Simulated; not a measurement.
# How long does r²SCAN take for C4H4BBrS?

C4H4BBrS (SMILES SC1=CC(Br)=CB1) has 11 atoms, and is taken here as neutral and with spin multiplicity 1. A run at the r²SCAN-D4/def2-SVP level (140 basis functions) finished in 1.9 s, on 2 threads of an Intel Xeon 6975P-C (Granite Rapids). Every run below took under ten seconds.

Neighbour distances include: C–Br 1.88 Å, C–S 1.74 Å, C–C 1.34 to 1.47 Å, B–C 1.54 to 1.60 Å. Single points, computed with an electronic-structure code. Each one ran with 2 threads of an Intel Xeon 6975P-C (Granite Rapids).
- r²SCAN-D4 (def2-SVP, 140 functions; no search from other starts): 1.9 s; energy −3151.26407 hartree, HOMO–LUMO gap 1.39 eV
- HF (STO-3G, 56 functions): 0.30 s; energy −3114.10025 hartree

No ratio is drawn from the two times, since the runs differ in settings.

The r²SCAN-D4/def2-SVP run was launched with `dft run input.yaml --threads 2 --pin off --max-ram 5220MiB --events-out events.jsonl --progress --plain --runs-dir runs`.

Each time is the wall time of a single run on a shared host, where other jobs can slow it. The times of the program are those of a development build of December 2026. Unless noted, its times include a search for a lower state from other starts. The results hold for the settings shown, and need not be converged.
